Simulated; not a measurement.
# C18H12 at 3 levels of theory: results, times and hardware

C18H12 has 30 atoms, and is taken here with a charge of −1 and with spin multiplicity 2. A run at the PBE0-D4/def2-TZVP level (630 basis functions) finished in 42 s, on 8 threads of an Intel Xeon Platinum 8259CL (Cascade Lake).

Neighbour distances: C–C 1.38 to 1.46 Å, C–H 1.10 Å. Single points, run with an electronic-structure code. Settings: def2-TZVP (630 functions); unrestricted; no search from other starts; density fitting. Hardware for each run: 8 threads of an Intel Xeon Platinum 8259CL (Cascade Lake).

| Method | Energy (hartree) | Wall time | Notes |
| --- | --- | --- | --- |
| PBE-D4 | −692.60021 | 17 s | started from an earlier run |
| LC-ωPBE | −692.88724 | 49 s | started from an earlier run |
| PBE0-D4 | −692.64839 | 42 s |  |

No ratio to PBE-D4 is drawn for LC-ωPBE or PBE0-D4, because of different settings or a start from an earlier run. The highest filled level lies above zero in at least one run, where the extra charge is then held only by the finite basis.

The PBE0-D4 run was launched with `dft run in.yaml --threads 8 --pin off --events-out ev --progress --plain --max-ram 19148MiB`.

Times are wall-clock times, each measured once on a shared host, where other jobs can slow it. The times of the program are those of a development build of December 2026. The results hold for the settings shown, and need not be converged.
